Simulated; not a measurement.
# Timings for MnH: PBE, full CI and more

MnH has 2 atoms, and is taken here with a charge of +1 and with spin multiplicity 6, which need not be its ground state. A run at the full CI/STO-3G level (19 basis functions) needed 8.4 s, on 1 thread of an Arm Neoverse V1. Every run below took under five minutes.

Neighbour distances: Mn–H 1.62 Å. Single points, run with an electronic-structure code. Settings: STO-3G (19 functions); unrestricted. Each one ran with 1 thread of an Arm Neoverse V1.

| Method | Energy (hartree) | Correlation energy (hartree) | Wall time | Notes |
| --- | --- | --- | --- | --- |
| PBE | −1138.69521 | – | 1.9 s |  |
| SVWN5 | −1136.46853 | – | 1.4 s |  |
| r²SCAN | −1139.00701 | – | 4.8 s |  |
| HF | −1138.04055 | – | 0.32 s |  |
| HSE06 | −1138.79050 | – | 2.8 s |  |
| PBE0 | −1138.79923 | – | 2.0 s |  |
| ωB97M-V | −1139.04946 | – | 26 s |  |
| B2PLYP | −1138.76128 | – | 2.4 s | 5 frozen orbitals |
| MP2 | −1138.09874 | −0.05819 | 0.50 s | 5 frozen orbitals |
| RPA@PBE | −1138.20492 | −0.17297 | 2.4 s | 5 frozen orbitals |
| CCSD(T) | −1138.12215 | −0.08160 | 0.83 s | 5 frozen orbitals |
| CCSDT | −1138.12265 | −0.08210 | 2.6 s | 5 frozen orbitals |
| CCSDT(Q) | −1138.12269 | −0.08214 | 5.1 s | 5 frozen orbitals |
| CCSDTQ | −1138.12269 | −0.08214 | 3.3 min | 5 frozen orbitals |
| full CI | −1138.12259 | – | 8.4 s | 5 frozen orbitals |

No ratio to PBE is drawn for the higher levels, because of different settings or searches for a lower state. CCSDTQ lies 0.54 millihartree below CCSD(T).

The full CI run was launched with `dft run molecule.yaml --threads 1 --pin off --max-ram 2610MiB --events-out events.jsonl --progress --plain --runs-dir runs`.

Each time is the wall time of a single run on a host shared with other jobs, which makes it rough. The program was a development build of December 2026, and later builds may differ in speed. Unless noted, its times include a search for a lower state from other starts. Results belong to these settings; their convergence is not shown here.
